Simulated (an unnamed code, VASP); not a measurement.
# The cost of calculations on NiSi24O48

The system is a supercell of composition NiSi24O48. A run at the HSE06 level (73 atoms, 1×1×1 k mesh) took 47 s in the unnamed code, on 8 threads of an Intel Xeon 6975P-C (Granite Rapids).

Cell: 73 atoms, edges of 10.042, 10.042 and 11.019 Å, angles of 90°, 90° and 120°, 13.18 Å³ per atom. Single points with forces, computed with the unnamed code. Settings: no spin polarisation. Hardware for each run: 8 threads of an Intel Xeon 6975P-C (Granite Rapids).

| Method | Basis | k mesh | Gap (eV) | Largest force (eV/Å) | Wall time |
| --- | --- | --- | --- | --- | --- |
| PBE | PAW (an earlier set), 420 eV | 1×1×1 shifted | 1.75 | 0.060 | 5.6 s |
| r²SCAN | PAW (an earlier set), 500 eV | 1×1×1 | 1.81 | 0.437 | 5.7 s |
| HSE06 | PAW (an earlier set), 420 eV | 1×1×1 | 3.43 | 0.697 | 47 s |

No ratio to PBE is drawn for r²SCAN or HSE06, since the runs differ in settings.

The cell is the same as above. Single points with forces and stress, run with VASP 6.6.1. Settings: plane waves to 520 eV with PAW (Ni, O, Si); a 1×1×1 k mesh; no spin polarisation.

| Method | Gap (eV) | Pressure (GPa) | Largest force (eV/Å) | Hardware | Notes |
| --- | --- | --- | --- | --- | --- |
| PBE | 1.46 | 0.3 | 0.072 | 1 MPI rank, AMD EPYC (Zen 5) | also fields on a grid |
| HSE06 | 3.42 | −5.2 | 0.668 | 1 × NVIDIA H100 + 4 MPI ranks, AMD EPYC 7R13 (Zen 3) | PRECFOCK = Fast |

The gap is 1.96 eV wider with HSE06 than with PBE.

The HSE06 (unnamed code) run was launched with `dft run input.yaml --threads 8 --pin off --max-ram 19783MiB --backend cpu --events-out ev --progress --plain --runs-dir out`.

Times are wall-clock times, each measured once on a host shared with other jobs, which makes it rough. The unnamed code was a development build of December 2026, and later builds may differ in speed. Gaps lie between the cell's highest filled and lowest empty level on the k mesh. The 1×1×1 mesh is coarse, and a denser one would cost more. The results hold for the settings shown, and need not be converged.
